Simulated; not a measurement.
# CH3NO2 at 11 levels of theory: results, times and hardware

CH3NO2 (SMILES N=C(O)O) has 7 atoms, and is taken here as neutral and with spin multiplicity 1. A run at the CCSD(T)/def2-TZVPP level (166 basis functions) took 32 s, on 2 threads of an Arm Neoverse V2.

Neighbour distances: C–O 1.33 to 1.34 Å, C–N 1.26 Å, O–H 0.96 Å, N–H 1.01 Å. Single points, computed with an electronic-structure code. Hardware for each run: 2 threads of an Arm Neoverse V2.

| Method | Basis | Energy (hartree) | Correlation energy (hartree) | HOMO–LUMO gap (eV) | Dipole (D) | Wall time | Notes |
| --- | --- | --- | --- | --- | --- | --- | --- |
| LDA | def2-TZVPP (166 functions) | −243.35704 | – | 6.01 | – | 0.70 s |  |
| revPBE-D4 | def2-TZVPP (166 functions) | −245.16144 | – | 5.92 | – | 1.2 s |  |
| B97M-V | def2-TZVPP (166 functions) | −245.16477 | – | 6.54 | – | 4.3 s |  |
| r²SCAN-D4 | def2-TZVPP (166 functions) | −245.09804 | – | 6.98 | 1.62 | 2.8 s | also forces |
| HSE06-D4 | def2-TZVPP (166 functions) | −244.94602 | – | 7.46 | – | 1.6 s |  |
| PBE0-D4 | def2-TZVPP (166 functions) | −244.95746 | – | 8.24 | – | 1.5 s |  |
| r²SCANh-D4 | def2-TZVPP (166 functions) | −245.08232 | – | 7.78 | – | 2.5 s |  |
| B2PLYP | def2-TZVPP (166 functions) | −245.04992 | – | – | – | 2.6 s | 4 frozen orbitals |
| MP2 | def2-QZVPP (318 functions) | −244.80837 | −0.89696 | – | – | 9.5 s | 4 frozen orbitals |
| RPA@PBE | def2-TZVPP (166 functions) | −245.12756 | −1.27406 | – | – | 3.1 s | 4 frozen orbitals |
| CCSD(T) | def2-TZVPP (166 functions) | −244.77667 | −0.87650 | – | – | 32 s | 4 frozen orbitals |

With matching settings and hardware, B2PLYP/def2-TZVPP took about 2.2 times as long as revPBE-D4/def2-TZVPP, RPA@PBE/def2-TZVPP about 2.6 times and CCSD(T)/def2-TZVPP about 26 times. No ratio to revPBE-D4/def2-TZVPP is drawn for r²SCAN-D4/def2-TZVPP or MP2/def2-QZVPP, since the runs differ in settings.

The CCSD(T)/def2-TZVPP run was launched with `dft run in.yaml --threads 2 --pin off --events-out ev --progress --plain --max-ram 4352MiB`.

Times are wall-clock times, each measured once on a shared host, where other jobs can slow it. The program was a development build of December 2026, and later builds may differ in speed. Unless noted, its times include a search for a lower state from other starts. The results hold for the settings shown, and need not be converged.
